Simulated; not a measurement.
# How long does PBE0 take for Pb3O4?

Pb3O4 has 7 atoms, and is taken here as neutral and with spin multiplicity 3, which need not be its ground state. A run at the PBE0-D4/def2-TZVP level (274 basis functions) took 66 s, on 4 threads of an Intel Xeon at 2.5 GHz. Every run below took under five minutes.

Neighbour distances: Pb–Pb 3.40 Å, Pb–O 2.06 to 2.47 Å, O–O 1.28 Å. Single points, run with an electronic-structure code. Settings: def2-TZVP (274 functions); unrestricted; no search from other starts; core potential. Hardware for each run: 4 threads of an Intel Xeon at 2.5 GHz.

| Method | Energy (hartree) | Wall time | Notes |
| --- | --- | --- | --- |
| PBE-D4 | −879.48980 | 16 s | started from an earlier run |
| r²SCAN-D4 | −879.80433 | 35 s | started from an earlier run |
| PBE0-D4 | −879.34450 | 66 s |  |

No ratio to PBE-D4 is drawn for r²SCAN-D4 or PBE0-D4, because of different settings or a start from an earlier run.

The PBE0-D4 run was launched with `dft run in.yaml --threads 4 --pin off --events-out ev --progress --plain --max-ram 4787MiB`.

Times are wall-clock times, each measured once on a shared host, where other jobs can slow it. The times of the program are those of a development build of December 2026. The results hold for the settings shown, and need not be converged.
